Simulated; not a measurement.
# CH6Si3: results and run times by method

CH6Si3 (SMILES C1=[SiH][SiH2][SiH2]1) has 10 atoms, and is taken here as neutral and with spin multiplicity 3, which need not be its ground state. A run at the PBE0/def2-TZVPD level (220 basis functions) took 20 s, on 2 threads of an Intel Xeon at 2.5 GHz (Skylake/Cascade Lake). Every run below took under a minute.

Neighbour distances: Si–Si 2.32 to 2.37 Å, Si–C 1.73 to 1.87 Å, Si–H 1.49 to 1.50 Å, C–H 1.09 Å. Single point, computed with an electronic-structure code. Settings: def2-TZVPD (220 functions); unrestricted. PBE0 took 20 s on 2 threads of an Intel Xeon at 2.5 GHz (Skylake/Cascade Lake). Result: energy −909.67058 hartree.

Another geometry was used too. Neighbour distances: Si–Si 2.32 to 2.35 Å, Si–C 1.79 to 1.87 Å, Si–H 1.47 to 1.48 Å, C–H 1.08 Å. Single point, run with an electronic-structure code. Settings: def2-SVP (98 functions); unrestricted; no search from other starts. r²SCAN-D4 took 8.5 s on 2 threads of an Intel Xeon at 2.5 GHz (Skylake/Cascade Lake). Result: energy −909.64100 hartree.

The PBE0/def2-TZVPD run was launched with `dft run input.yaml --threads 2 --pin off --max-ram 4350MiB --events-out events.jsonl --progress --plain --runs-dir runs`.

Each time is the wall time of a single run on a shared host, where other jobs can slow it. The program was a development build of December 2026, and later builds may differ in speed. Unless noted, its times include a search for a lower state from other starts. The results hold for the settings shown, and need not be converged.
